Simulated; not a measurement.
# How long does HSE06 take for RbBr?

The system is a periodic cell of composition RbBr. A run at the HSE06 level (2 atoms, 6×6×6 k mesh) needed 5.3 min, on 1 thread of an AMD EPYC 9R45 (Zen 5).

Cell: 2 atoms, edges of 4.947 Å, angles of 60.5°, 43.25 Å³ per atom. Single points, run with an electronic-structure code. Settings: a 6×6×6 k mesh; no spin polarisation. Hardware for each run: 1 thread of an AMD EPYC 9R45 (Zen 5).
- PBE (plane waves to 420 eV with PAW; also forces and stress): 1.1 s; gap 4.18 eV, pressure 0.0 GPa
- r²SCAN (plane waves to 500 eV with PAW; started from an earlier run; also analysis of states): 3.5 s; gap 4.78 eV
- HSE06 (plane waves to 420 eV with PAW; also forces, stress, bands on a path, DOS and populations): 5.3 min; gap 5.32 eV, pressure −0.2 GPa

No ratio to PBE is drawn for r²SCAN or HSE06, since the runs differ in settings. The gap is 1.14 eV wider with HSE06 than with PBE.

The HSE06 run was launched with `dft run input.yaml --threads 1 --pin off --max-ram 2560MiB --backend cpu --events-out ev --progress --plain --runs-dir out`.

Each time is the wall time of a single run on a shared host, where other jobs can slow it. The program was a development build of December 2026, and later builds may differ in speed. Gaps are read on the k mesh, which can miss the band edges. The results hold for the settings shown, and need not be converged.
